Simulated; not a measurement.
# CaBi2O4: results and run times by method

The system is a crystal of composition CaBi2O4. A run at the r²SCAN level (14 atoms, 4×4×4 k mesh) needed 69 s, on 1 thread of an Intel Xeon Platinum 8375C (Ice Lake). Every run below took under five minutes.

Cell: 14 atoms, space group R3m, edges of 7.055 Å, angles of 59.9°, 17.71 Å³ per atom. Single points with forces, stress, populations and field gradients, computed with an electronic-structure code. Settings: a 4×4×4 k mesh; no spin polarisation. Each run used 1 thread of an Intel Xeon Platinum 8375C (Ice Lake).
- PBE (plane waves to 420 eV with PAW): 32 s; gap 1.62 eV, pressure 0.1 GPa, largest force 0.134 eV/Å
- r²SCAN (plane waves to 500 eV with PAW): 69 s; gap 1.89 eV, pressure −2.7 GPa, largest force 0.222 eV/Å

No ratio is drawn from the two times, since the runs differ in settings.

The r²SCAN run was launched with `dft run input.yaml --threads 1 --pin off --max-ram 2560MiB --backend cpu --events-out ev --progress --plain --runs-dir out`.

Times are wall-clock times, each measured once on a host shared with other jobs, which makes it rough. The program was a development build of December 2026, and later builds may differ in speed. Gaps are read on the k mesh, which can miss the band edges. The results hold for the settings shown, and need not be converged.
